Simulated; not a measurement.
# What PBE and HSE06 cost for WMoSe4

The system is a crystal of composition WMoSe4. A run at the HSE06 level (12 atoms, 2×4×4 k mesh) needed 3.1 min, on one NVIDIA H100 GPU and 2 threads of an AMD EPYC 7R13 (Zen 3). Every run below took under five minutes.

Cell: 12 atoms, space group Pmma, edges of 13.118, 3.303 and 5.723 Å, angles of 90°, 20.66 Å³ per atom. Single points with forces, stress and bands on a path, run with an electronic-structure code. Settings: no spin polarisation. Each one ran with one NVIDIA H100 GPU and 2 threads of an AMD EPYC 7R13 (Zen 3).

| Method | Basis | k mesh | Gap (eV) | Pressure (GPa) | Largest force (eV/Å) | Wall time | Notes |
| --- | --- | --- | --- | --- | --- | --- | --- |
| PBE | PAW, 420 eV | 2×8×4 | 0.97 | 3.0 | 0.253 | 12 s | also fields on a grid |
| r²SCAN | PAW, 500 eV | 2×8×4 | 1.08 | 1.3 | 0.039 | 11 s |  |
| HSE06 | PAW, 420 eV | 2×4×4 | 1.47 | −1.5 | 0.334 | 3.1 min |  |
| PBE0 | PAW, 420 eV | 2×4×4 | 2.13 | −1.5 | 0.323 | 3.0 min | also fields on a grid |

No ratio to PBE is drawn for r²SCAN, HSE06 or PBE0, since the runs differ in settings.

Starting cell: 12 atoms, space group Pmma, edges of 12.759, 3.279 and 5.680 Å, angles of 90°, 19.80 Å³ per atom. Relaxation of cell and atoms, run with an electronic-structure code. Settings: plane waves to 500 eV with PAW; a 2×8×4 k mesh; no spin polarisation. r²SCAN+rVV10 took 28 s on one NVIDIA H100 GPU and 2 threads of an AMD EPYC 7R13 (Zen 3). Result: relaxed volume 20.66 Å³/atom, gap 1.06 eV.

Times are wall-clock times, each measured once on a host shared with other jobs, which makes it rough. Other jobs may have used the GPU too. The program was a development build of December 2026, and later builds may differ in speed. Gaps are read on the k mesh, which can miss the band edges. Results belong to these settings; their convergence is not shown here.
